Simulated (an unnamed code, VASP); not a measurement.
# CsLuS2 at 3 levels of theory: results, times and hardware

The system is a crystal of composition CsLuS2. A run at the HSE06 level (4 atoms, 6×6×6 k mesh) finished in 4.9 min in the unnamed code, on 4 threads of an Arm Neoverse V1.

Cell: 4 atoms, space group R-3m, edges of 8.359 Å, angles of 27.7°, 27.81 Å³ per atom. Single points with forces and stress, computed with the unnamed code. Settings: a 6×6×6 k mesh; no spin polarisation.

| Method | Basis | Gap (eV) | Pressure (GPa) | Largest force (eV/Å) | Wall time | Hardware | Notes |
| --- | --- | --- | --- | --- | --- | --- | --- |
| PBE | PAW, 420 eV | 2.06 | 0.8 | 0.092 | 4.8 s | 4 threads, Arm Neoverse N1 | also fields on a grid |
| r²SCAN | PAW, 500 eV | 2.43 | 0.0 | 0.001 | 7.6 s | 2 threads, Arm Neoverse V2 |  |
| HSE06 | PAW, 420 eV | 3.01 | 0.4 | 0.085 | 4.9 min | 4 threads, Arm Neoverse V1 | also bands on a path |

No ratio to PBE is drawn for r²SCAN or HSE06, since the runs differ in hardware and settings. The gap is 0.95 eV wider with HSE06 than with PBE.

Starting cell: 4 atoms, space group R-3m, edges of 4.079, 4.079 and 8.124 Å, angles of 104.5°, 90° and 120°, 28.01 Å³ per atom. Relaxation of cell and atoms, run with VASP 6.6.1. Settings: plane waves to 660 eV with PAW (Cs_sv, Lu, S); an 8×8×8 k mesh; no spin polarisation. r²SCAN result: relaxed volume 27.94 Å³/atom, gap 2.43 eV.

Starting cell: 4 atoms, space group R-3m, edges of 8.359 Å, angles of 27.7°, 27.81 Å³ per atom. Relaxation of cell and atoms, computed with the unnamed code. Settings: plane waves to 420 eV with PAW; a 4×4×4 k mesh; no spin polarisation. HSE06 took 6.6 min on 2 threads of an Arm Neoverse N1. Result: relaxed volume 28.04 Å³/atom, gap 3.06 eV.

The HSE06 (single point) run was launched with `dft run input.yaml --threads 4 --pin off --max-ram 4608MiB --backend cpu --events-out ev --progress --plain --runs-dir out`.

Each time is the wall time of a single run on a host shared with other jobs, which makes it rough. The unnamed code was a development build of December 2026, and later builds may differ in speed. Gaps are read on the k mesh, which can miss the band edges. The results hold for the settings shown, and need not be converged.
